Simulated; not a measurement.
Na5H5: results and run times by method

Na5H5 has 10 atoms, and is taken here with a charge of +1 and with spin multiplicity 2. A run at the CCSD(T)/def2-SVP level (100 basis functions) finished in 75 s, on 4 threads of an Arm Neoverse V1, building on an earlier run.

Neighbour distances: Na–Na 3.76 Å, Na–H 2.02 to 2.03 Å. Single points, run with an electronic-structure code. Settings: unrestricted; no search from other starts; started from an earlier run. Each run used 4 threads of an Arm Neoverse V1.

Method     Basis                      Energy (hartree)  Correlation energy (hartree)  Wall time  Notes
PBE-D4     def2-TZVP (190 functions)  −813.61866        –                             5.5 s
r²SCAN-D4  def2-TZVP (190 functions)  −814.05289        –                             13 s
PBE0-D4    def2-TZVP (190 functions)  −813.67847        –                             9.5 s
CCSD(T)    def2-SVP (100 functions)   −811.73000        −0.13359                      75 s       5 frozen orbitals

No ratio to PBE-D4/def2-TZVP is drawn for r²SCAN-D4/def2-TZVP, PBE0-D4/def2-TZVP or CCSD(T)/def2-SVP, because of different settings or a start from an earlier run. The T1 diagnostic reaches 0.052, so coupled cluster is less dependable here than usual.

The CCSD(T)/def2-SVP run was launched with:
    dft run in.yaml --threads 4 --pin off --events-out ev --progress --plain --max-ram 3916MiB

Each time is the wall time of a single run on a shared host, where other jobs can slow it. The program was a development build of December 2026, and later builds may differ in speed. Results belong to these settings; their convergence is not shown here.
